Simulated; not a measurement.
# What r²SCAN and CCSD(T) cost for CHBNSe

CHBNSe (SMILES [Se]B1C=N1) has 5 atoms, and is taken here as neutral and with spin multiplicity 2. A run at the CCSD(T)/def2-SVP level (79 basis functions) needed 39 s, on 1 thread of an Intel Xeon at 2.5 GHz (Skylake/Cascade Lake). Every run below took under five minutes.

Neighbour distances include: B–Se 1.83 Å, C–N 1.28 Å, B–N 1.50 Å, B–C 1.51 Å. Single points, computed with an electronic-structure code. Settings: unrestricted. Hardware for each run: 1 thread of an Intel Xeon at 2.5 GHz (Skylake/Cascade Lake).

| Method | Basis | Energy (hartree) | Correlation energy (hartree) | Wall time | Notes |
| --- | --- | --- | --- | --- | --- |
| MP2 | def2-TZVPP (155 functions) | −2518.11243 | −0.67384 | 60 s | 12 frozen orbitals |
| CCSD(T) | def2-SVP (79 functions) | −2517.62136 | −0.61329 | 39 s | 12 frozen orbitals |

No cost ratio is given, since the runs differ in settings.

Another geometry was used too. Neighbour distances include: B–Se 1.78 Å, C–N 1.26 Å, B–N 1.48 Å, B–C 1.51 Å. Single point, run with an electronic-structure code. Settings: def2-SVP (79 functions); unrestricted; no search from other starts. r²SCAN-D4 took 8.4 s on 1 thread of an Intel Xeon at 2.5 GHz (Skylake/Cascade Lake). Result: energy −2519.36605 hartree.

The CCSD(T)/def2-SVP run was launched with `dft run input.yaml --threads 1 --pin off --max-ram 2610MiB --events-out events.jsonl --progress --plain --runs-dir runs`.

Times are wall-clock times, each measured once on a host shared with other jobs, which makes it rough. The program was a development build of December 2026, and later builds may differ in speed. Unless noted, its times include a search for a lower state from other starts. The results hold for the settings shown, and need not be converged.
